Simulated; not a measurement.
# Cd48S49: results and run times by method

The system is a supercell of composition Cd48S49 with a charge of −1 per cell. A run at the HSE06 level (97 atoms, 1×1×1 shifted k mesh) needed 3.3 min, on one NVIDIA GB200 GPU and 8 threads of an Arm Neoverse V2. Every run below took under five minutes.

Cell: 97 atoms, edges of 12.371, 14.284 and 13.421 Å, angles of 90°, 24.45 Å³ per atom. Single point with forces, populations and analysis of states, run with an electronic-structure code. Settings: plane waves to 420 eV with PAW; a 1×1×1 shifted k mesh; spin-polarised; symmetry off. HSE06 took 3.3 min on one NVIDIA GB200 GPU and 8 threads of an Arm Neoverse V2. Result: largest force 0.220 eV/Å.

At one k point in this cell, the results of HSE06 may be off.

Starting cell: 97 atoms, edges of 12.371, 14.284 and 13.421 Å, angles of 90°, 24.45 Å³ per atom. Its atoms' positions may differ from those above. Relaxation of the atoms, computed with an electronic-structure code. Further output: populations. Settings: plane waves to 420 eV with PAW; a 1×1×1 shifted k mesh; spin-polarised; symmetry off. PBEsol took 18 s on one NVIDIA GB200 GPU and 8 threads of an Arm Neoverse V2. Result: gap 0.41 eV, net moment 1.00 μB.

The HSE06 run was launched with `dft run in.yaml --threads 8 --pin off --max-ram 118750MiB --runs-dir r --events-out ev --progress --plain --backend cuda --devices 0, --max-vram 170GiB`.

Each time is the wall time of a single run on a shared host, where other jobs can slow it. Other jobs may have used the GPU too. The program was a development build of December 2026, and later builds may differ in speed. With spin, its times can include a search for a lower state. Gaps lie between the cell's highest filled and lowest empty level on the k mesh. The results hold for the settings shown, and need not be converged.
